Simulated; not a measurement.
# CuSi127 at 3 levels of theory: results, times and hardware

The system is a supercell of composition CuSi127 with a charge of −2 per cell. A run at the HSE06 level (128 atoms, 1×1×1 shifted k mesh) finished in 1.7 min, on one NVIDIA H100 GPU and 4 threads of an AMD EPYC 7R13 (Zen 3), building on an earlier run.

Cell: 128 atoms, edges of 15.471 Å, angles of 60°, 20.46 Å³ per atom. Single points with forces, computed with an electronic-structure code. Settings: spin-polarised; total moment held. Hardware for each run: one NVIDIA H100 GPU and 4 threads of an AMD EPYC 7R13 (Zen 3).
- PBE (plane waves to 420 eV with PAW (an earlier set); 2×2×2 shifted mesh; started from an earlier run; also populations, field gradients and analysis of states): 46 s; no gap, largest force 0.301 eV/Å, net moment 1.00 μB
- r²SCAN (plane waves to 500 eV with PAW (an earlier set); 2×2×2 shifted mesh): 31 s; no gap, largest force 0.323 eV/Å, net moment 1.00 μB
- HSE06 (plane waves to 420 eV with PAW (an earlier set); 1×1×1 shifted mesh; started from an earlier run; also populations, field gradients and analysis of states): 1.7 min; largest force 0.191 eV/Å

No ratio to PBE is drawn for r²SCAN or HSE06, since the runs differ in settings. At one k point in this cell, the results of HSE06 may be off.

Times are wall-clock times, each measured once on a host shared with other jobs, which makes it rough. Other jobs may have used the GPU too. The times of the program are those of a development build of December 2026. With spin, its times can include a search for a lower state. Results belong to these settings; their convergence is not shown here.
